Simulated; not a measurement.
# The cost of calculations on GaSi2HF

GaSi2HF (SMILES [F][GaH-]1[Si+]=[Si+]1) has 5 atoms, and is taken here with a charge of +1 and with spin multiplicity 1. A run at the r²SCAN-D4/def2-SVP level (87 basis functions) needed 1.9 s, on 2 threads of an Arm Neoverse V2. Every run below took under ten seconds.

Neighbour distances: Ga–Si 2.70 Å, Ga–F 1.86 Å, Si–Si 2.36 Å, Ga–H 1.61 Å. Single points, run with an electronic-structure code. Each run used 2 threads of an Arm Neoverse V2.

| Method | Basis | Energy (hartree) | HOMO–LUMO gap (eV) | Wall time | Notes |
| --- | --- | --- | --- | --- | --- |
| r²SCAN-D4 | def2-SVP (87 functions) | −2603.31539 | 0.79 | 1.9 s | no search from other starts |
| HF | STO-3G (42 functions) | −2570.39519 | – | 0.83 s |  |

No ratio is drawn from the two times, since the runs differ in settings.

The r²SCAN-D4/def2-SVP run was launched with `dft run input.yaml --threads 2 --pin off --max-ram 4350MiB --events-out events.jsonl --progress --plain --runs-dir runs`.

Times are wall-clock times, each measured once on a host shared with other jobs, which makes it rough. The times of the program are those of a development build of December 2026. Unless noted, its times include a search for a lower state from other starts. Results belong to these settings; their convergence is not shown here.
